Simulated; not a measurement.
# Hf5: results and run times by method

Hf5 has 5 atoms, and is taken here with a charge of −1 and with spin multiplicity 2. A run at the RPA@PBE/def2-TZVPD level (215 basis functions) finished in 35 s, on 4 threads of an Arm Neoverse V1, building on an earlier run. Every run below took under five minutes.

Neighbour distances: Hf–Hf 2.82 to 2.84 Å. Single points, computed with an electronic-structure code. Settings: def2-TZVPD (215 functions); unrestricted; no search from other starts; core potential; started from an earlier run. Each one ran with 4 threads of an Arm Neoverse V1.

| Method | Energy (hartree) | Correlation energy (hartree) | Wall time | Notes |
| --- | --- | --- | --- | --- |
| PBE-D4 | −240.04079 | – | 54 s | also forces |
| revPBE-D4 | −240.17975 | – | 36 s |  |
| r²SCAN-D4 | −239.96924 | – | 1.7 min |  |
| PBE0-D4 | −239.79988 | – | 72 s |  |
| B2PLYP | −239.32218 | – | 44 s | no frozen orbitals |
| MP2 | −238.45859 | −1.45387 | 52 s | no frozen orbitals |
| RPA@PBE | −239.09750 | −2.31421 | 35 s | no frozen orbitals |

No ratio to PBE-D4 is drawn for the higher levels, since the runs differ in settings. The highest filled level lies above zero in at least one run, where the extra charge is then held only by the finite basis. ⟨S²⟩ of the unrestricted determinant reaches 5.86, against 0.75 for a pure spin state.

The RPA@PBE run was launched with `dft run in.yaml --threads 4 --pin off --events-out ev --progress --plain --max-ram 4787MiB`.

Each time is the wall time of a single run on a host shared with other jobs, which makes it rough. The times of the program are those of a development build of December 2026. Results belong to these settings; their convergence is not shown here.
